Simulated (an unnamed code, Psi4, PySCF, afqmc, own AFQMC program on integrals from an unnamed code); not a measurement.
# Timings for BH2: PBE, full CI and more

BH2 has 3 atoms, and is taken here with a charge of +1 and with spin multiplicity 1. A run at the full CI/cc-pVQZ level (115 basis functions) finished in 35 s in the unnamed code, on one NVIDIA H100 GPU and 2 threads of an AMD EPYC 7R13 (Zen 3).

Neighbour distances: B–H 1.18 Å. The geometry need not be a minimum. Single points, run with the unnamed code.

| Method | Basis | Energy (hartree) | Correlation energy (hartree) | HOMO–LUMO gap (eV) | Wall time | Hardware | Notes |
| --- | --- | --- | --- | --- | --- | --- | --- |
| LDA | cc-pVQZ (115 functions) | −25.30171 | – | – | 0.42 s | 1 thread, AMD EPYC 7R43 (Zen 3) |  |
| PBE | cc-pVQZ (115 functions) | −25.57679 | – | 6.84 | 0.60 s | 1 thread, AMD EPYC 7R43 (Zen 3) |  |
| B97M-V | cc-pVQZ (115 functions) | −25.64059 | – | – | 2.5 s | 1 thread, AMD EPYC 7R43 (Zen 3) |  |
| r²SCAN | cc-pVQZ (115 functions) | −25.60712 | – | – | 1.1 s | 1 thread, AMD EPYC 7R43 (Zen 3) |  |
| HF | pcseg-2 (58 functions) | −25.47778 | – | 17.88 | 0.12 s | 1 thread, Arm Neoverse V2 | also forces |
| B3LYP | cc-pVQZ (115 functions) | −25.64144 | – | – | 0.75 s | 1 thread, AMD EPYC 7R43 (Zen 3) |  |
| PBE0 | cc-pVQZ (115 functions) | −25.58929 | – | 9.71 | 0.66 s | 1 thread, AMD EPYC 7R43 (Zen 3) |  |
| ωB97M-V | cc-pVQZ (115 functions) | −25.61569 | – | 14.30 | 1.9 s | 1 thread, AMD EPYC 7R43 (Zen 3) |  |
| B2PLYP | cc-pVQZ (115 functions) | −25.61005 | – | – | 1.4 s | 1 thread, AMD EPYC 7R43 (Zen 3) | 1 frozen orbital |
| MP2 | x2c-TZVPPall (59 functions) | −25.57048 | −0.08456 | – | 0.24 s | 1 thread, AMD EPYC 7R43 (Zen 3) | no frozen orbitals |
| RPA@PBE | cc-pVQZ (115 functions) | −25.64650 | −0.17156 | – | 1.4 s | 1 thread, AMD EPYC 7R43 (Zen 3) | 1 frozen orbital |
| SC-NEVPT2(2,7) | aug-cc-pVDZ (41 functions) | −25.53530 | – | – | 1.1 s | 1 thread, AMD EPYC 7R43 (Zen 3) |  |
| CCSD(T) | cc-pVQZ (115 functions) | −25.57015 | −0.08981 | – | 2.4 s | 1 thread, AMD EPYC 7R43 (Zen 3) | 1 frozen orbital |
| BCCD(T) | cc-pVQZ (115 functions) | −25.57016 | −0.08982 | – | 3.3 s | 1 thread, AMD EPYC 7R43 (Zen 3) | 1 frozen orbital |
| CCSDT | cc-pVTZ-DK (58 functions) | −25.58371 | −0.09823 | – | 1.8 s | 1 thread, Arm Neoverse V2 | no frozen orbitals |
| CCSDT(Q) | cc-pVQZ (115 functions) | −25.57041 | −0.09007 | – | 33 s | 1 thread, AMD EPYC 7R43 (Zen 3) | 1 frozen orbital |
| full CI | cc-pVQZ (115 functions) | −25.57041 | – | – | 35 s | 1 × NVIDIA H100 + 2 threads, AMD EPYC 7R13 (Zen 3) | 1 frozen orbital |

On like hardware and at like settings, RPA@PBE/cc-pVQZ took about 0.59 times as long as B97M-V/cc-pVQZ, CCSD(T)/cc-pVQZ about as long and CCSDT(Q)/cc-pVQZ about 13 times. A ratio under one can come from fewer iterations or a quieter host. No ratio to B97M-V/cc-pVQZ is drawn for some of the others, because of different hardware or settings or a very short run. CCSDT(Q)/cc-pVQZ lies 0.26 millihartree below CCSD(T)/cc-pVQZ.

The geometry is the same as above. Single points, run with afqmc (an in-house AFQMC program). Settings: 4 correlated electrons; integrals made beforehand.

| Method | Basis | Energy (hartree) | Hardware | Notes |
| --- | --- | --- | --- | --- |
| AFQMC/HF | cc-pVTZ (58 functions) | −25.56637 | 1 thread, AMD EPYC 7571 | phaseless, with the HF trial state; statistical error 0.66 millihartree |
| AFQMC/HF | aug-cc-pVTZ (92 functions) | −25.56799 | 1 × NVIDIA H100 + 2 threads, AMD EPYC 7R13 (Zen 3) | phaseless, with the HF trial state; statistical error 0.57 millihartree |

Another geometry was used too. Neighbour distances: B–H 1.19 Å. Single points, run with Psi4 1.11. Settings: def2-TZVPPD (71 functions). Hardware for each run: 1 thread of an Intel Xeon at 2.5 GHz (Skylake/Cascade Lake).

| Method | Energy (hartree) | Correlation energy (hartree) | HOMO–LUMO gap (eV) | Notes |
| --- | --- | --- | --- | --- |
| PBE | −25.54431 | – | 4.93 |  |
| r²SCAN | −25.57386 | – | 5.83 |  |
| HF | −25.44467 | – | 15.67 | also forces |
| B3LYP | −25.60788 | – | 7.15 | also forces |
| DSD-PBEP86 | −25.54109 | – | – | 1 frozen orbital; density fitting for correlation |
| MP2 | −25.51499 | −0.07032 | – | 1 frozen orbital |
| MP3 | −25.52832 | −0.08366 | – | 1 frozen orbital |
| CCSD(T) | −25.53368 | −0.08901 | – | 1 frozen orbital |

MP2 gives 79 % of the correlation energy of CCSD(T).

The geometry is the same as just above. Single points, run with PySCF 2.14.0. Settings: def2-TZVPPD (71 functions). Each one ran with 1 thread of an Arm Neoverse V1.

| Method | Energy (hartree) | Correlation energy (hartree) | HOMO–LUMO gap (eV) | Notes |
| --- | --- | --- | --- | --- |
| PBE | −25.54431 | – | 4.93 |  |
| r²SCAN | −25.57386 | – | 5.83 |  |
| B3LYP | −25.60788 | – | 7.15 |  |
| B2PLYP | −25.57499 | – | – | 1 frozen orbital |
| CCSD(T) | −25.53368 | −0.08901 | – | 1 frozen orbital |
| CCSDT(Q) | −25.53396 | −0.08929 | – | 1 frozen orbital |

CCSDT(Q) lies 0.28 millihartree below CCSD(T).

The full CI/cc-pVQZ run was launched with `dft run in.yaml --threads 2 --pin off --events-out ev --progress --plain --max-ram 24576MiB --backend cuda --devices 0, --max-vram 18GiB`.

Each time is the wall time of a single run on a host shared with other jobs, which makes it rough. Other jobs may have used the GPU too. The unnamed code was a development build of December 2026, and later builds may differ in speed. Unless noted, its times include a search for a lower state from other starts. The results hold for the settings shown, and need not be converged.
